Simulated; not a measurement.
How long does r²SCAN take for LuTiO3?

The system is a crystal of composition LuTiO3. A run at the r²SCAN level (10 atoms, 12×12×4 k mesh) finished in 37 s, on 1 thread of an Intel Xeon 6975P-C (Granite Rapids). Every run below took under a minute.

Cell: 10 atoms, space group P6_3/mmc, edges of 3.445, 3.445 and 12.216 Å, angles of 90°, 90° and 120°, 12.56 Å³ per atom. Single points with forces and stress, computed with an electronic-structure code. Settings: no spin polarisation. Each run used 1 thread of an Intel Xeon 6975P-C (Granite Rapids).

Method  Basis        k mesh   Gap (eV)  Pressure (GPa)  Largest force (eV/Å)  Wall time
PBE     PAW, 420 eV  6×6×2    none      −0.1            0.052                 5.2 s
r²SCAN  PAW, 500 eV  12×12×4  none      −4.1            0.018                 37 s

No ratio is drawn from the two times, since the runs differ in settings.

The r²SCAN run was launched with:
    dft run input.yaml --threads 1 --pin off --max-ram 2560MiB --backend cpu --events-out ev --progress --plain --runs-dir out

Times are wall-clock times, each measured once on a shared host, where other jobs can slow it. The program was a development build of December 2026, and later builds may differ in speed. Results belong to these settings; their convergence is not shown here.
